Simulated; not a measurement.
# Timings for AlB5: PBE, CCSD(T) and more

AlB5 has 6 atoms, and is taken here as neutral and with spin multiplicity 1. A run at the CCSD(T)/def2-TZVPP level (197 basis functions) took 37 s, on 4 threads of an Arm Neoverse N1, building on an earlier run.

Neighbour distances: Al–B 2.20 Å, B–B 1.56 to 1.83 Å. Single points, computed with an electronic-structure code. Settings: no search from other starts; started from an earlier run. Hardware for each run: 4 threads of an Arm Neoverse N1.

| Method | Basis | Energy (hartree) | Correlation energy (hartree) | HOMO–LUMO gap (eV) | Wall time | Notes |
| --- | --- | --- | --- | --- | --- | --- |
| PBE-D4 | def2-TZVP (192 functions) | −366.15716 | – | 0.64 | 2.2 s |  |
| revPBE-D4 | def2-TZVP (192 functions) | −366.42430 | – | 0.68 | 2.2 s |  |
| r²SCAN-D4 | def2-TZVP (192 functions) | −366.36313 | – | 0.88 | 4.5 s |  |
| HF | def2-TZVP (192 functions) | −365.09647 | – | 7.09 | 1.4 s |  |
| B3LYP-D4 | def2-TZVP (192 functions) | −366.51631 | – | 1.99 | 2.8 s |  |
| ωB97M-V | def2-TZVP (192 functions) | −366.40474 | – | 5.90 | 9.5 s |  |
| ωB97X-V | def2-TZVP (192 functions) | −366.38134 | – | 6.14 | 8.5 s |  |
| PBE-QIDH | def2-TZVP (192 functions) | −366.05114 | – | – | 5.5 s | 10 frozen orbitals |
| MP2 | def2-TZVP (192 functions) | −365.61900 | −0.52252 | – | 3.2 s | 10 frozen orbitals |
| RPA@PBE | def2-TZVP (192 functions) | −365.94697 | −0.90518 | – | 9.0 s | 10 frozen orbitals |
| CCSD(T) | def2-TZVPP (197 functions) | −365.69017 | −0.59361 | – | 37 s | 10 frozen orbitals |

No ratio to PBE-D4/def2-TZVP is drawn for the higher levels, because of different settings or a start from an earlier run.

The CCSD(T)/def2-TZVPP run was launched with `dft run in.yaml --threads 4 --pin off --events-out ev --progress --plain --max-ram 3916MiB`.

Times are wall-clock times, each measured once on a host shared with other jobs, which makes it rough. The program was a development build of December 2026, and later builds may differ in speed. The results hold for the settings shown, and need not be converged.
